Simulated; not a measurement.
# Timings for BGeSiH4: HF and r²SCAN

BGeSiH4 (SMILES B[SiH]=[GeH]) has 7 atoms, and is taken here as neutral and with spin multiplicity 2. A run at the r²SCAN-D4/def2-SVP level (84 basis functions) finished in 3.9 s, on 1 thread of an Intel Xeon Platinum 8375C (Ice Lake).

Neighbour distances include: Ge–Si 2.35 Å, B–Si 1.92 Å, Ge–H 1.62 Å, Si–H 1.49 Å. Single points, run with an electronic-structure code. Settings: unrestricted. Hardware for each run: 1 thread of an Intel Xeon Platinum 8375C (Ice Lake).

| Method | Basis | Energy (hartree) | Wall time | Notes |
| --- | --- | --- | --- | --- |
| r²SCAN-D4 | def2-SVP (84 functions) | −2393.21921 | 3.9 s | no search from other starts |
| HF | STO-3G (36 functions) | −2363.92819 | 1.0 s |  |

No ratio is drawn from the two times, since the runs differ in settings. ⟨S²⟩ of the unrestricted determinant reaches 0.95, against 0.75 for a pure spin state.

The r²SCAN-D4/def2-SVP run was launched with `dft run input.yaml --threads 1 --pin off --max-ram 2610MiB --events-out events.jsonl --progress --plain --runs-dir runs`.

Times are wall-clock times, each measured once on a host shared with other jobs, which makes it rough. The times of the program are those of a development build of December 2026. Unless noted, its times include a search for a lower state from other starts. The results hold for the settings shown, and need not be converged.
